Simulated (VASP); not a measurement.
# How long does HSE06 take for GeSi7O16?

The system is a periodic cell of composition GeSi7O16. A run at the HSE06 level (72 atoms, 1×1×1 k mesh) finished in 8.6 min in VASP, on one NVIDIA H100 GPU and 4 MPI ranks on an AMD EPYC 7R13 (Zen 3).

Cell: 72 atoms, space group P1, edges of 9.896, 9.924 and 10.924 Å, angles of 90°, 90° and 120°, 12.91 Å³ per atom. Single points with forces and stress, run with VASP 6.6.1. Settings: no spin polarisation.

| Method | Basis | k mesh | Gap (eV) | Pressure (GPa) | Largest force (eV/Å) | Wall time | Hardware | Notes |
| --- | --- | --- | --- | --- | --- | --- | --- | --- |
| PBEsol | PAW (Ge_d, O, Si), 600 eV | 1×1×1 shifted | 5.59 | 0.2 | 0.122 | 10 min | 1 MPI rank, AMD EPYC (Zen 5) |  |
| HSE06 | PAW (Ge_d, O, Si), 520 eV | 1×1×1 | 7.09 | −2.7 | 0.488 | 8.6 min | 1 × NVIDIA H100 + 4 MPI ranks, AMD EPYC 7R13 (Zen 3) | PRECFOCK = Fast; also fields on a grid |

No cost ratio is given, since the runs differ in hardware and settings. The time of HSE06 includes a first step with PBE, which took 2.3 min. A busy host probably lengthened the run of HSE06.

Each step of the HSE06 run was launched with `mpirun -np 4 vasp_gam > vasp.out`.

Times are wall-clock times, each measured once on a host shared with other jobs, which makes it rough. Other jobs may have used the GPU too. Gaps are read on the k mesh, which can miss the band edges. The 1×1×1 mesh is coarse, and a denser one would cost more. The results hold for the settings shown, and need not be converged.
